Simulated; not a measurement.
# C2H10AlBGe at 2 levels of theory: results, times and hardware

C2H10AlBGe has 15 atoms, and is taken here as neutral and with spin multiplicity 1. A run at the r²SCAN-D4/def2-SVP level (142 basis functions) took 5.7 s, on 2 threads of an AMD EPYC 7R43 (Zen 3).

Neighbour distances include: Ge–C 1.96 Å, Al–C 1.98 to 2.04 Å, Al–B 2.45 Å, B–C 1.52 Å. Single points, computed with an electronic-structure code. Each one ran with 2 threads of an AMD EPYC 7R43 (Zen 3).
- r²SCAN-D4 (def2-SVP, 142 functions; no search from other starts): 5.7 s; energy −2425.96616 hartree, HOMO–LUMO gap 4.05 eV
- HF (STO-3G, 52 functions): 0.79 s; energy −2395.81228 hartree

No ratio is drawn from the two times, since the runs differ in settings.

The r²SCAN-D4/def2-SVP run was launched with `dft run input.yaml --threads 2 --pin off --max-ram 5220MiB --events-out events.jsonl --progress --plain --runs-dir runs`.

Times are wall-clock times, each measured once on a host shared with other jobs, which makes it rough. The program was a development build of December 2026, and later builds may differ in speed. Unless noted, its times include a search for a lower state from other starts. Results belong to these settings; their convergence is not shown here.
